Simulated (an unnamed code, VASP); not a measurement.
# What HSE06 cost for VH2

The system is a crystal of composition VH2. A run at the HSE06 level (6 atoms, 2×4×4 k mesh) finished in 31 min in VASP, with 1 MPI rank on an AMD EPYC (Zen 5).

Cell: 6 atoms, space group Fm-3m, edges of 6.040, 3.020 and 3.020 Å, angles of 60°, 6.49 Å³ per atom. Single points with populations, run with VASP 6.6.1. Settings: spin-polarised.

| Method | Basis | k mesh | Gap (eV) | Pressure (GPa) | Net moment (μB) | Wall time | Hardware | Notes |
| --- | --- | --- | --- | --- | --- | --- | --- | --- |
| LDA | PAW (H, V_sv), 500 eV | 9×9×9 | none | −16.1 | 0.00 | 2.9 min | 1 MPI rank, Intel Xeon |  |
| r²SCAN | PAW (H, V_sv), 550 eV | 5×10×10 | none | −9.4 | 0.00 | 5.7 min | 1 MPI rank, AMD EPYC (Zen 5) | also fields on a grid |
| HSE06 | PAW (H, V_sv), 400 eV | 2×4×4 | none | 1.6 | 3.25 | 31 min | 1 MPI rank, AMD EPYC (Zen 5) | also fields on a grid |

No ratio to LDA is drawn for r²SCAN or HSE06, since the runs differ in hardware and settings. The times of r²SCAN and HSE06 include a first step with PBE, which took 71 s and 18 s.

Starting cell: 3 atoms, space group Fm-3m, edges of 3.020 Å, angles of 60°, 6.49 Å³ per atom. Relaxations of cell and atoms, computed with the unnamed code. Settings: a 16×16×16 k mesh.

| Method | Basis | Relaxed volume (Å³/atom) | Gap (eV) | Notes |
| --- | --- | --- | --- | --- |
| PBE | PAW, 420 eV | 6.22 | none | no spin polarisation; also fields on a grid |
| r²SCAN | PAW, 500 eV | 6.12 | none | spin-polarised; also populations |

Each step of the HSE06 run was launched with `mpirun -np 1 vasp_std > vasp.out`.

Each time is the wall time of a single run on a host shared with other jobs, which makes it rough. The 2×4×4 mesh is coarse, and a denser one would cost more. Some runs may not have reached the lowest state. The results hold for the settings shown, and need not be converged.
